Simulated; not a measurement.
# The cost of calculations on MgSi2NH7

MgSi2NH7 (SMILES [MgH][N]([SiH3])[SiH3]) has 11 atoms, and is taken here as neutral and with spin multiplicity 3, which need not be its ground state. A run at the CCSD(T)/def2-SVP level (103 basis functions) took 33 s, on 2 threads of an Arm Neoverse V2. Every run below took under a minute.

Neighbour distances: Si–N 1.75 Å, Mg–N 2.02 Å, Si–H 1.50 Å, Mg–H 2.11 Å. Single points, run with an electronic-structure code. Settings: unrestricted. Hardware for each run: 2 threads of an Arm Neoverse V2.

| Method | Basis | Energy (hartree) | Correlation energy (hartree) | Wall time | Notes |
| --- | --- | --- | --- | --- | --- |
| MP2 | def2-TZVPP (245 functions) | −836.66291 | −0.65731 | 18 s | 12 frozen orbitals |
| CCSD(T) | def2-SVP (103 functions) | −836.12515 | −0.46734 | 33 s | 12 frozen orbitals |

No ratio is drawn from the two times, since the runs differ in settings.

The CCSD(T)/def2-SVP run was launched with `dft run input.yaml --threads 2 --pin off --max-ram 5220MiB --events-out events.jsonl --progress --plain --runs-dir runs`.

Times are wall-clock times, each measured once on a shared host, where other jobs can slow it. The program was a development build of December 2026, and later builds may differ in speed. Unless noted, its times include a search for a lower state from other starts. The results hold for the settings shown, and need not be converged.
